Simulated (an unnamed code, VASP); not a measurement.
B4SbAs3: results and run times by method

The system is a crystal of composition B4SbAs3. A run at the HSE06 level (8 atoms, 4×2×4 k mesh) needed 4.5 min in the unnamed code, on 4 threads of an Intel Xeon at 2.5 GHz (Skylake/Cascade Lake).

Cell: 8 atoms, space group Pmm2, edges of 3.466, 6.937 and 4.902 Å, angles of 90°, 14.73 Å³ per atom. Single points with forces, stress and bands on a path, computed with the unnamed code. Settings: no spin polarisation. Hardware for each run: 4 threads of an Intel Xeon at 2.5 GHz (Skylake/Cascade Lake).

Method  Basis        k mesh  Gap (eV)  Pressure (GPa)  Largest force (eV/Å)  Wall time  Notes
PBE     PAW, 420 eV  8×4×6   0.87      1.9             0.044                 29 s       also fields on a grid
r²SCAN  PAW, 500 eV  8×4×6   1.02      0.0             0.004                 36 s
HSE06   PAW, 420 eV  4×2×4   1.51      −1.1            0.046                 4.5 min    also fields on a grid
PBE0    PAW, 420 eV  4×2×4   2.20      −1.2            0.048                 5.4 min

No ratio to PBE is drawn for r²SCAN, HSE06 or PBE0, since the runs differ in settings.

The cell is the same as above. Single points with forces and stress, run with VASP 6.6.1. Settings: no spin polarisation.

Method  Basis                    k mesh  Gap (eV)  Pressure (GPa)  Largest force (eV/Å)  Notes
PBE     PAW (As, B, Sb), 500 eV  8×4×6   0.86      2.5             0.090
r²SCAN  PAW (As, B, Sb), 550 eV  6×4×6   1.02      0.3             0.065                 also fields on a grid
HSE06   PAW (As, B, Sb), 420 eV  4×2×4   1.52      −1.4            0.062                 also fields on a grid

Starting cell: 8 atoms, space group Pmm2, edges of 3.482, 6.972 and 4.928 Å, angles of 90°, 14.96 Å³ per atom. Relaxation of cell and atoms, run with the unnamed code. Settings: plane waves to 500 eV with PAW; a 6×4×6 k mesh; no spin polarisation. r²SCAN took 1.9 min on 4 threads of an Intel Xeon at 2.5 GHz (Skylake/Cascade Lake). Result: relaxed volume 14.73 Å³/atom, gap 1.02 eV.

The HSE06 (unnamed code) run was launched with:
    dft run input.yaml --threads 4 --pin off --max-ram 6451MiB --backend cpu --events-out ev --progress --plain --runs-dir out

Each time is the wall time of a single run on a shared host, where other jobs can slow it. The unnamed code was a development build of December 2026, and later builds may differ in speed. Gaps are read on the k mesh, which can miss the band edges. The results hold for the settings shown, and need not be converged.
